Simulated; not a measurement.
Timings for C3H8ClFOSi: PBE, CCSD(T) and more

C3H8ClFOSi (SMILES CCO[Si](C)(F)Cl) has 15 atoms, and is taken here as neutral and with spin multiplicity 1. A run at the CCSD(T)/def2-TZVPP level (351 basis functions) finished in 10 s, on one NVIDIA H100 GPU and 2 threads of an AMD EPYC 7R13 (Zen 3). Every run below took under a minute.

Neighbour distances include: Si–Cl 2.05 Å, Si–F 1.59 Å, Si–O 1.61 Å, Si–C 1.83 Å. Single points, computed with an electronic-structure code. Each run used one NVIDIA H100 GPU and 2 threads of an AMD EPYC 7R13 (Zen 3).

Method     Basis                       Energy (hartree)  Correlation energy (hartree)  HOMO–LUMO gap (eV)  Dipole (D)  Wall time  Notes
PBE-D4     def2-TZVPP (351 functions)  −1043.56120       –                             7.29                1.51        3.6 s      also forces
r²SCAN-D4  def2-TZVPP (351 functions)  −1044.03359       –                             8.31                1.55        4.0 s      also forces
PBE0-D4    def2-TZVPP (351 functions)  −1043.64976       –                             9.72                –           3.6 s
ωB97M-V    def2-TZVPP (351 functions)  −1044.08347       –                             13.55               1.52        4.4 s      also forces
ωB97X-V    def2-TZVPP (351 functions)  −1044.03164       –                             14.08               –           3.5 s
B2PLYP     def2-TZVPP (351 functions)  −1043.77337       –                             –                   –           3.2 s      15 frozen orbitals
MP2        def2-QZVPP (665 functions)  −1042.80008       −1.41866                      –                   –           6.0 s      15 frozen orbitals
CCSD(T)    def2-TZVPP (351 functions)  −1042.76545       −1.42034                      –                   –           10 s       15 frozen orbitals

No ratio to PBE-D4/def2-TZVPP is drawn for the higher levels, because of different settings or a GPU on a shared host.

The CCSD(T)/def2-TZVPP run was launched with:
    dft run in.yaml --threads 2 --pin off --events-out ev --progress --plain --max-ram 31744MiB --backend cuda --devices 0, --max-vram 18GiB

Times are wall-clock times, each measured once on a shared host, where other jobs can slow it. Other jobs may have used the GPU too. The times of the program are those of a development build of December 2026. Unless noted, its times include a search for a lower state from other starts. The results hold for the settings shown, and need not be converged.
